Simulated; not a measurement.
# C2H9BSSi at 11 levels of theory: results, times and hardware

C2H9BSSi (SMILES BC(C)([SiH3])S) has 14 atoms, and is taken here as neutral and with spin multiplicity 1. A run at the CCSD(T)/def2-TZVPP level (303 basis functions) took 7.7 min, on 4 threads of an AMD EPYC 9R14 (Zen 4). Every run below took under ten minutes.

Neighbour distances include: C–S 1.81 Å, Si–C 1.94 Å, C–C 1.52 Å, B–C 1.53 Å. Single points, run with an electronic-structure code. Each one ran with 4 threads of an AMD EPYC 9R14 (Zen 4).

| Method | Basis | Energy (hartree) | Correlation energy (hartree) | HOMO–LUMO gap (eV) | Dipole (D) | Wall time | Notes |
| --- | --- | --- | --- | --- | --- | --- | --- |
| BLYP-D4 | def2-TZVPP (303 functions) | −794.14084 | – | 3.25 | – | 2.1 s |  |
| revPBE-D4 | def2-TZVPP (303 functions) | −794.06277 | – | 3.30 | – | 2.0 s |  |
| B97M-V | def2-TZVPP (303 functions) | −794.03279 | – | 3.79 | – | 8.0 s |  |
| r²SCAN-D4 | def2-TZVPP (303 functions) | −794.07228 | – | 3.76 | 1.64 | 3.9 s | also forces |
| HSE06-D4 | def2-TZVPP (303 functions) | −793.78153 | – | 4.54 | – | 3.3 s |  |
| PBE0-D4 | def2-TZVPP (303 functions) | −793.80381 | – | 5.31 | – | 3.1 s |  |
| r²SCANh-D4 | def2-TZVPP (303 functions) | −794.06673 | – | 4.51 | – | 4.6 s |  |
| PBE-QIDH | def2-TZVPP (303 functions) | −793.61012 | – | – | – | 6.0 s | 13 frozen orbitals |
| MP2 | def2-QZVPP (581 functions) | −793.00109 | −0.82046 | – | – | 25 s | 13 frozen orbitals |
| RPA@PBE | def2-TZVPP (303 functions) | −793.45698 | −1.36404 | – | – | 5.5 s | 13 frozen orbitals |
| CCSD(T) | def2-TZVPP (303 functions) | −793.02611 | −0.87084 | – | – | 7.7 min | 13 frozen orbitals |

On like hardware and at like settings, PBE-QIDH/def2-TZVPP took about 2.9 times as long as BLYP-D4/def2-TZVPP, RPA@PBE/def2-TZVPP about 2.6 times and CCSD(T)/def2-TZVPP about 220 times. No ratio to BLYP-D4/def2-TZVPP is drawn for r²SCAN-D4/def2-TZVPP or MP2/def2-QZVPP, since the runs differ in settings.

The CCSD(T)/def2-TZVPP run was launched with `dft run in.yaml --threads 4 --pin off --events-out ev --progress --plain --max-ram 10444MiB`.

Each time is the wall time of a single run on a shared host, where other jobs can slow it. The times of the program are those of a development build of December 2026. Unless noted, its times include a search for a lower state from other starts. Results belong to these settings; their convergence is not shown here.
